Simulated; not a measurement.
# What r²SCAN and PBE0 cost for GaSi2H6F

GaSi2H6F (SMILES F[SiH2][GaH][SiH3]) has 10 atoms, and is taken here as neutral and with spin multiplicity 3, which need not be its ground state. A run at the PBE0/def2-TZVPD level (234 basis functions) finished in 11 s, on 2 threads of an Intel Xeon 6975P-C (Granite Rapids). Every run below took under a minute.

Neighbour distances: Ga–Si 2.41 Å, Si–F 1.64 Å, Ga–H 1.57 Å, Si–H 1.49 to 1.50 Å. Single point, run with an electronic-structure code. Settings: def2-TZVPD (234 functions); unrestricted. PBE0 took 11 s on 2 threads of an Intel Xeon 6975P-C (Granite Rapids). Result: energy −2606.68828 hartree.

Another geometry was used too. Neighbour distances: Ga–Si 2.41 Å, Si–F 1.64 Å, Ga–H 1.57 Å, Si–H 1.50 Å. Single point, computed with an electronic-structure code. Settings: def2-SVP (112 functions); unrestricted; no search from other starts. r²SCAN-D4 took 2.0 s on 2 threads of an Intel Xeon 6975P-C (Granite Rapids). Result: energy −2606.60528 hartree.

The PBE0/def2-TZVPD run was launched with `dft run input.yaml --threads 2 --pin off --max-ram 4350MiB --events-out events.jsonl --progress --plain --runs-dir runs`.

Each time is the wall time of a single run on a shared host, where other jobs can slow it. The program was a development build of December 2026, and later builds may differ in speed. Unless noted, its times include a search for a lower state from other starts. The results hold for the settings shown, and need not be converged.
